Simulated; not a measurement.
# Ag4O3 at 7 levels of theory: results, times and hardware

Ag4O3 has 7 atoms, and is taken here with a charge of −1 and with spin multiplicity 2. A run at the RPA@PBE/def2-TZVPD level (280 basis functions) finished in 46 s, on 4 threads of an Arm Neoverse V1, building on an earlier run. Every run below took under five minutes.

Neighbour distances: Ag–Ag 2.69 to 2.90 Å, Ag–O 2.00 to 2.24 Å, O–O 1.35 Å. Single points, run with an electronic-structure code. Settings: unrestricted; no search from other starts. Hardware for each run: 4 threads of an Arm Neoverse V1.

| Method | Basis | Energy (hartree) | Correlation energy (hartree) | Wall time | Notes |
| --- | --- | --- | --- | --- | --- |
| PBE-D4 | def2-TZVPD (280 functions) | −813.63931 | – | 16 s | core potential; started from an earlier run; also forces |
| r²SCAN-D4 | def2-TZVPD (280 functions) | −813.88398 | – | 34 s | core potential; started from an earlier run |
| HF | STO-3G (123 functions) | −20807.88436 | – | 1.9 min |  |
| B3LYP-D4 | def2-TZVPD (280 functions) | −813.99362 | – | 96 s | core potential; started from an earlier run |
| PBE0-D4 | def2-TZVPD (280 functions) | −813.50112 | – | 45 s | core potential; started from an earlier run |
| MP2 | def2-TZVPD (280 functions) | −811.73461 | −2.68601 | 77 s | 3 frozen orbitals; core potential; started from an earlier run |
| RPA@PBE | def2-TZVPD (280 functions) | −812.58946 | −3.74596 | 46 s | 3 frozen orbitals; core potential; started from an earlier run |

No ratio to PBE-D4/def2-TZVPD is drawn for the higher levels, since the runs differ in settings. The highest filled level lies above zero in at least one run, where the extra charge is then held only by the finite basis. ⟨S²⟩ of the unrestricted determinant reaches 4.17, against 0.75 for a pure spin state.

The RPA@PBE/def2-TZVPD run was launched with `dft run in.yaml --threads 4 --pin off --events-out ev --progress --plain --max-ram 4787MiB`.

Each time is the wall time of a single run on a host shared with other jobs, which makes it rough. The times of the program are those of a development build of December 2026. Results belong to these settings; their convergence is not shown here.
